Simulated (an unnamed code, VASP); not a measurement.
# Na2TiO3: results and run times by method

The system is a periodic cell of composition Na2TiO3. A run at the r²SCAN level (24 atoms, 5×5×2 k mesh) needed 1.7 min in the unnamed code, on 1 thread of an Arm Neoverse V1.

Cell: 24 atoms, space group C2/c, edges of 5.307, 5.307 and 10.843 Å, angles of 94.8°, 94.8° and 120°, 10.86 Å³ per atom. Single points with forces, stress, populations and field gradients, computed with the unnamed code. Settings: a 5×5×2 k mesh; no spin polarisation. Each run used 1 thread of an Arm Neoverse V1.

| Method | Basis | Gap (eV) | Pressure (GPa) | Largest force (eV/Å) | Wall time | Notes |
| --- | --- | --- | --- | --- | --- | --- |
| PBE | PAW, 420 eV | 3.37 | 4.2 | 0.060 | 52 s |  |
| PBEsol | PAW, 420 eV | 3.35 | −0.6 | 0.218 | 65 s | also fields on a grid |
| r²SCAN | PAW, 500 eV | 3.77 | −0.2 | 0.125 | 1.7 min |  |

No ratio to PBE is drawn for r²SCAN, since the runs differ in settings.

The cell is the same as above. Single point with forces, stress and field gradients, computed with VASP 6.6.1. Settings: plane waves to 580 eV with PAW (Na_pv, O, Ti_sv); a 5×5×2 k mesh; no spin polarisation. r²SCAN result: gap 3.80 eV, pressure 0.0 GPa, largest force 0.023 eV/Å.

The r²SCAN (unnamed code) run was launched with `dft run input.yaml --threads 1 --pin off --max-ram 2560MiB --backend cpu --events-out ev --progress --plain --runs-dir out`.

Each time is the wall time of a single run on a host shared with other jobs, which makes it rough. The unnamed code was a development build of December 2026, and later builds may differ in speed. Gaps are read on the k mesh, which can miss the band edges. Results belong to these settings; their convergence is not shown here.
